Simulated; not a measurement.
What PBE and CCSD(T) cost for C3H6BCl

C3H6BCl (SMILES CBC=CCl) has 11 atoms, and is taken here as neutral and with spin multiplicity 1. A run at the CCSD(T)/def2-TZVPP level (250 basis functions) finished in 71 s, on 4 threads of an Intel Xeon Platinum 8581C (Emerald Rapids). Every run below took under five minutes.

Neighbour distances include: C–Cl 1.71 Å, C–C 1.33 Å, B–C 1.54 to 1.56 Å, C–H 1.08 to 1.10 Å. Single points, computed with an electronic-structure code. Each one ran with 4 threads of an Intel Xeon Platinum 8581C (Emerald Rapids).

Method     Basis                       Energy (hartree)  Correlation energy (hartree)  HOMO–LUMO gap (eV)  Dipole (D)  Wall time  Notes
PBE-D4     def2-TZVPP (250 functions)  −602.63533        –                             3.95                0.77        1.8 s      also forces
r²SCAN-D4  def2-TZVPP (250 functions)  −602.90296        –                             4.37                0.83        2.6 s      also forces
B3LYP-D4   def2-TZVPP (250 functions)  −603.06433        –                             5.52                0.79        2.9 s      also forces
PBE0-D4    def2-TZVPP (250 functions)  −602.69453        –                             5.94                –           2.0 s
ωB97X-V    def2-TZVPP (250 functions)  −602.91387        –                             10.33               –           4.3 s
B2PLYP     def2-TZVPP (250 functions)  −602.75548        –                             –                   –           3.5 s      9 frozen orbitals
MP2        def2-QZVPP (478 functions)  −602.18711        −0.84168                      –                   –           30 s       9 frozen orbitals
CCSD(T)    def2-TZVPP (250 functions)  −602.20030        −0.87406                      –                   –           71 s       9 frozen orbitals

On like hardware and at like settings, r²SCAN-D4/def2-TZVPP took about 1.4 times as long as PBE-D4/def2-TZVPP, and B3LYP-D4/def2-TZVPP about 1.6 times. No ratio to PBE-D4/def2-TZVPP is drawn for the other higher levels, since the runs differ in settings.

The CCSD(T)/def2-TZVPP run was launched with:
    dft run in.yaml --threads 4 --pin off --events-out ev --progress --plain --max-ram 10444MiB

Each time is the wall time of a single run on a host shared with other jobs, which makes it rough. The times of the program are those of a development build of December 2026. Unless noted, its times include a search for a lower state from other starts. The results hold for the settings shown, and need not be converged.
